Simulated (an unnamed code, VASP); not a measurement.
# What r²SCAN cost for RbZn

The system is a crystal of composition RbZn. A relaxation of cell and atoms at the r²SCAN level (2 atoms, 9×9×9 k mesh) took 1.9 min in the unnamed code, on 2 threads of an Arm Neoverse V1, building on an earlier run.

Starting cell: 2 atoms, space group F-43m, edges of 4.476 Å, angles of 60°, 31.71 Å³ per atom. Relaxation of cell and atoms, run with the unnamed code. Further output: DOS, Bader charges, populations and fields on a grid. Settings: plane waves to 500 eV with PAW; a 9×9×9 k mesh; no spin polarisation; started from an earlier run. r²SCAN took 1.9 min on 2 threads of an Arm Neoverse V1. Result: relaxed volume 67.02 Å³/atom, no gap.

Starting cell: 2 atoms, space group F-43m, edges of 5.761 Å, angles of 60°, 67.59 Å³ per atom. Relaxation of cell and atoms, computed with VASP 6.6.1. Settings: plane waves to 600 eV with PAW (Rb_sv, Zn); a 12×12×12 k mesh; no spin polarisation; PBE. Result: relaxed volume 69.64 Å³/atom, no gap.

The r²SCAN run was launched with `dft run input.yaml --threads 2 --pin off --max-ram 3584MiB --backend cpu --events-out ev --progress --plain --runs-dir out`.

Times are wall-clock times, each measured once on a shared host, where other jobs can slow it. The unnamed code was a development build of December 2026, and later builds may differ in speed. Results belong to these settings; their convergence is not shown here.
